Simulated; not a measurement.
GaAlNH5: results and run times by method

GaAlNH5 (SMILES [NH2][AlH][GaH2]) has 8 atoms, and is taken here as neutral and with spin multiplicity 1. A run at the CCSD(T)/def2-TZVPP level (191 basis functions) took 46 s, on 2 threads of an AMD EPYC 7B13 (Zen 3). Every run below took under a minute.

Neighbour distances include: Ga–Al 2.52 Å, Al–N 1.77 Å, Ga–H 1.58 Å, Al–H 1.59 Å. Single points, run with an electronic-structure code. Each one ran with 2 threads of an AMD EPYC 7B13 (Zen 3).

Method     Basis                       Energy (hartree)  Correlation energy (hartree)  HOMO–LUMO gap (eV)  Dipole (D)  Wall time  Notes
BLYP-D4    def2-TZVPP (191 functions)  −2225.14682       –                             2.97                –           1.9 s
revPBE-D4  def2-TZVPP (191 functions)  −2224.88843       –                             3.09                –           1.7 s
B97M-V     def2-TZVPP (191 functions)  −2224.65662       –                             3.33                –           6.5 s
r²SCAN-D4  def2-TZVPP (191 functions)  −2225.01608       –                             3.47                1.64        3.7 s      also forces
HSE06-D4   def2-TZVPP (191 functions)  −2224.64394       –                             4.06                –           2.8 s
PBE0-D4    def2-TZVPP (191 functions)  −2224.65430       –                             4.82                –           2.6 s
ωB97X-V    def2-TZVPP (191 functions)  −2224.85120       –                             8.96                –           7.0 s
B2PLYP     def2-TZVPP (191 functions)  −2224.55749       –                             –                   –           4.6 s      15 frozen orbitals
MP2        def2-QZVPP (366 functions)  −2223.42350       −0.79601                      –                   –           18 s       15 frozen orbitals
RPA@PBE    def2-TZVPP (191 functions)  −2223.41223       −0.89003                      –                   –           4.1 s      15 frozen orbitals
CCSD(T)    def2-TZVPP (191 functions)  −2223.15206       −0.57544                      –                   –           46 s       15 frozen orbitals

On like hardware and at like settings, B2PLYP/def2-TZVPP took about 2.5 times as long as BLYP-D4/def2-TZVPP, RPA@PBE/def2-TZVPP about 2.2 times and CCSD(T)/def2-TZVPP about 25 times. No ratio to BLYP-D4/def2-TZVPP is drawn for r²SCAN-D4/def2-TZVPP or MP2/def2-QZVPP, since the runs differ in settings.

The CCSD(T)/def2-TZVPP run was launched with:
    dft run in.yaml --threads 2 --pin off --events-out ev --progress --plain --max-ram 4352MiB

Times are wall-clock times, each measured once on a shared host, where other jobs can slow it. The times of the program are those of a development build of December 2026. Unless noted, its times include a search for a lower state from other starts. Results belong to these settings; their convergence is not shown here.
